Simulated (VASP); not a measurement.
TiTlPS5: results and run times by method

The system is a periodic cell of composition TiTlPS5. A run at the r²SCAN level (16 atoms, 3×3×2 shifted k mesh) needed 14 min in VASP, with 1 MPI rank on an Intel Xeon.

Cell: 16 atoms, space group P-1, edges of 6.248, 7.062 and 9.040 Å, angles of 106.2°, 97.6° and 91.9°, 23.66 Å³ per atom. Single point with forces and stress, run with VASP 6.6.1. Settings: plane waves to 550 eV with PAW (P, S, Ti_sv, Tl_d); a 3×3×2 shifted k mesh; no spin polarisation. r²SCAN took 14 min with 1 MPI rank on an Intel Xeon. Result: gap 1.36 eV, pressure 0.1 GPa, largest force 0.415 eV/Å.

The time of r²SCAN includes a first step with PBE, which took 4.3 min.

Another cell: 16 atoms, space group P-1, edges of 6.192, 6.999 and 8.960 Å, angles of 106.2°, 97.6° and 91.9°, 23.03 Å³ per atom. Single point with forces and stress, computed with VASP 6.6.1. Settings: plane waves to 520 eV with PAW (P, S, Ti_sv, Tl_d); a 3×3×2 shifted k mesh; no spin polarisation. PBEsol took 7.9 min with 1 MPI rank on an Intel Xeon Platinum 8375C (Ice Lake). Result: gap 1.16 eV, pressure 0.8 GPa, largest force 0.406 eV/Å.

Each step of the r²SCAN run was launched with:
    mpirun -np 1 vasp_std > vasp.out

Each time is the wall time of a single run on a shared host, where other jobs can slow it. Gaps are read on the k mesh, which can miss the band edges. The results hold for the settings shown, and need not be converged.
